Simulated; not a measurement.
# How long does r²SCAN take for CHClF3Si?

CHClF3Si (SMILES FC(F)[Si+](F)Cl) has 7 atoms, and is taken here with a charge of +1 and with spin multiplicity 1. A run at the r²SCAN-D4/def2-SVP level (97 basis functions) needed 1.6 s, on 1 thread of an Intel Xeon 6975P-C (Granite Rapids). Every run below took under ten seconds.

Neighbour distances include: Si–Cl 1.91 Å, Si–F 1.57 Å, Si–C 1.98 Å, C–F 1.34 Å. Single points, computed with an electronic-structure code. Each run used 1 thread of an Intel Xeon 6975P-C (Granite Rapids).
- r²SCAN-D4 (def2-SVP, 97 functions; no search from other starts): 1.6 s; energy −1086.96590 hartree, HOMO–LUMO gap 4.35 eV
- HF (STO-3G, 39 functions): 0.26 s; energy −1072.08090 hartree

No ratio is drawn from the two times, since the runs differ in settings.

The r²SCAN-D4/def2-SVP run was launched with `dft run input.yaml --threads 1 --pin off --max-ram 2610MiB --events-out events.jsonl --progress --plain --runs-dir runs`.

Each time is the wall time of a single run on a shared host, where other jobs can slow it. The times of the program are those of a development build of December 2026. Unless noted, its times include a search for a lower state from other starts. The results hold for the settings shown, and need not be converged.
